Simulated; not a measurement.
# The cost of calculations on Al2SnAsH2

Al2SnAsH2 (SMILES [AlH]1[AlH-]2[Sn]=[As+]12) has 6 atoms, and is taken here as neutral and with spin multiplicity 2. A run at the r²SCAN-D4/def2-SVP level (104 basis functions) finished in 7.2 s, on 2 threads of an Intel Xeon Platinum 8259CL (Cascade Lake).

Neighbour distances include: Sn–As 3.02 Å, Al–Sn 2.49 Å, Al–As 2.32 to 2.55 Å, Al–Al 2.64 Å. Single points, computed with an electronic-structure code. Settings: unrestricted. Each run used 2 threads of an Intel Xeon Platinum 8259CL (Cascade Lake).
- r²SCAN-D4 (def2-SVP, 104 functions; no search from other starts; core potential): 7.2 s; energy −2935.83916 hartree
- HF (STO-3G, 65 functions): 3.9 s; energy −8651.65122 hartree

No cost ratio is given, since the runs differ in settings.

The r²SCAN-D4/def2-SVP run was launched with `dft run input.yaml --threads 2 --pin off --max-ram 4350MiB --events-out events.jsonl --progress --plain --runs-dir runs`.

Times are wall-clock times, each measured once on a shared host, where other jobs can slow it. The times of the program are those of a development build of December 2026. Unless noted, its times include a search for a lower state from other starts. The results hold for the settings shown, and need not be converged.
